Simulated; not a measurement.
# How long does PBE0 take for Ga9N10H26?

Ga9N10H26 has 45 atoms, and is taken here with a charge of +1 and with spin multiplicity 3, which need not be its ground state. A run at the PBE0-D4/def2-TZVP level (898 basis functions) finished in 64 s, on one NVIDIA H100 GPU and 5 threads of an AMD EPYC 7R13 (Zen 3). Every run below took under five minutes.

Neighbour distances: Ga–N 1.91 to 2.08 Å, Ga–H 1.55 to 1.59 Å, N–H 1.02 to 1.03 Å. Single points, run with an electronic-structure code. Settings: def2-TZVP (898 functions); unrestricted; no search from other starts; density fitting. Hardware for each run: one NVIDIA H100 GPU and 5 threads of an AMD EPYC 7R13 (Zen 3).
- PBE-D4 (started from an earlier run): 33 s; energy −17884.07910 hartree
- PBE0-D4: 64 s; energy −17884.45331 hartree

No ratio is drawn from the two times, since the runs differ in settings.

The PBE0-D4 run was launched with `dft run in.yaml --threads 5 --pin off --events-out ev --progress --plain --max-ram 66560MiB --backend cuda --devices 0, --max-vram 37GiB`.

Each time is the wall time of a single run on a shared host, where other jobs can slow it. Other jobs may have used the GPU too. The program was a development build of December 2026, and later builds may differ in speed. The results hold for the settings shown, and need not be converged.
